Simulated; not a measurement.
# GaAlSbNH4: results and run times by method

GaAlSbNH4 has 8 atoms, and is taken here as neutral and with spin multiplicity 1. A run at the r²SCAN-D4/def2-SVP level (110 basis functions) took 3.6 s, on 2 threads of an Arm Neoverse V2. Every run below took under ten seconds.

Neighbour distances include: Ga–Sb 3.18 Å, Sb–N 1.95 Å, Ga–Al 2.92 Å, Al–N 1.84 Å. Single points, computed with an electronic-structure code. Each run used 2 threads of an Arm Neoverse V2.
- r²SCAN-D4 (def2-SVP, 110 functions; no search from other starts; core potential): 3.6 s; energy −2464.33948 hartree, HOMO–LUMO gap 0.47 eV
- HF (STO-3G, 63 functions): 4.8 s; energy −8447.22803 hartree

No cost ratio is given, since the runs differ in settings.

The r²SCAN-D4/def2-SVP run was launched with `dft run input.yaml --threads 2 --pin off --max-ram 4350MiB --events-out events.jsonl --progress --plain --runs-dir runs`.

Each time is the wall time of a single run on a host shared with other jobs, which makes it rough. The times of the program are those of a development build of December 2026. Unless noted, its times include a search for a lower state from other starts. Results belong to these settings; their convergence is not shown here.
